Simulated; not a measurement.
Li3Si at 3 levels of theory: results, times and hardware

Li3Si has 4 atoms, and is taken here with a charge of +1 and with spin multiplicity 3, which need not be its ground state. A run at the PBE0-D4/def2-TZVP level (79 basis functions) finished in 5.5 s, on 4 threads of an Intel Xeon at 2.5 GHz. Every run below took under ten seconds.

Neighbour distances: Li–Si 2.39 to 2.49 Å, Li–Li 3.14 Å. Single points, computed with an electronic-structure code. Settings: def2-TZVP (79 functions); unrestricted; no search from other starts. Each one ran with 4 threads of an Intel Xeon at 2.5 GHz.

Method     Energy (hartree)  Wall time  Notes
PBE-D4     −311.60951        3.0 s      started from an earlier run
r²SCAN-D4  −311.78536        6.5 s      started from an earlier run
PBE0-D4    −311.64919        5.5 s

No ratio to PBE-D4 is drawn for r²SCAN-D4 or PBE0-D4, because of different settings or a start from an earlier run.

The PBE0-D4 run was launched with:
    dft run in.yaml --threads 4 --pin off --events-out ev --progress --plain --max-ram 3916MiB

Each time is the wall time of a single run on a host shared with other jobs, which makes it rough. The program was a development build of December 2026, and later builds may differ in speed. Results belong to these settings; their convergence is not shown here.
